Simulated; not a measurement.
# The cost of calculations on GaSi2H6O2Cl

GaSi2H6O2Cl (SMILES [SiH3]O[SiH2][O][GaH][Cl]) has 12 atoms, and is taken here as neutral and with spin multiplicity 3, which need not be its ground state. A run at the PBE0/def2-SVPD level (207 basis functions) took 2.8 min, on 2 threads of an Intel Xeon Platinum 8259CL (Cascade Lake).

Neighbour distances include: Ga–Cl 2.16 Å, Ga–O 1.80 Å, Si–O 1.64 to 1.68 Å, Ga–H 1.54 Å. Single point, computed with an electronic-structure code. Settings: def2-SVPD (207 functions); unrestricted. PBE0 took 2.8 min on 2 threads of an Intel Xeon Platinum 8259CL (Cascade Lake). Result: energy −3116.58267 hartree.

Another geometry was used too. Neighbour distances include: Ga–Cl 2.07 Å, Ga–O 1.77 Å, Si–O 1.60 to 1.64 Å, Ga–H 1.53 Å. Single point, computed with an electronic-structure code. Settings: def2-SVP (144 functions); unrestricted; no search from other starts. r²SCAN-D4 took 14 s on 2 threads of an Intel Xeon Platinum 8259CL (Cascade Lake). Result: energy −3117.23051 hartree.

The PBE0/def2-SVPD run was launched with `dft run input.yaml --threads 2 --pin off --max-ram 6090MiB --events-out events.jsonl --progress --plain --runs-dir runs`.

Each time is the wall time of a single run on a host shared with other jobs, which makes it rough. The program was a development build of December 2026, and later builds may differ in speed. Unless noted, its times include a search for a lower state from other starts. The results hold for the settings shown, and need not be converged.
